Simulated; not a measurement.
How long does CCSD(T) take for CH5BFN?

CH5BFN has 9 atoms, and is taken here with a charge of −1 and with spin multiplicity 2. A run at the CCSD(T)/def2-SVP level (81 basis functions) finished in 22 s, on 1 thread of an Arm Neoverse V2. Every run below took under a minute.

Neighbour distances include: B–F 1.45 Å, B–N 1.51 Å, B–C 1.61 Å, N–H 1.02 to 1.04 Å. Single points, run with an electronic-structure code. Settings: def2-SVP (81 functions); unrestricted. Each run used 1 thread of an Arm Neoverse V2.

Method   Energy (hartree)  Correlation energy (hartree)  Wall time  Notes
PBE      −220.16475        –                             2.5 s
SVWN5    −218.67507        –                             1.3 s
r²SCAN   −220.31274        –                             5.4 s
HF       −219.20041        –                             0.72 s
B3LYP    −220.43432        –                             2.9 s
PBE0-D4  −220.18980        –                             3.6 s
ωB97M-V  −220.33014        –                             14 s
B2PLYP   −220.21110        –                             4.2 s      4 frozen orbitals
MP2      −219.79347        −0.59306                      0.93 s     4 frozen orbitals
CCSD(T)  −219.84540        −0.64498                      22 s       4 frozen orbitals

No ratio to PBE is drawn for the higher levels, because of different settings or searches for a lower state. MP2 gives 92 % of the correlation energy of CCSD(T).

The CCSD(T) run was launched with:
    dft run job.yaml --threads 1 --pin off --max-ram 3480MiB --events-out events.jsonl --progress --plain --runs-dir runs

Times are wall-clock times, each measured once on a shared host, where other jobs can slow it. The times of the program are those of a development build of December 2026. Unless noted, its times include a search for a lower state from other starts. The results hold for the settings shown, and need not be converged.
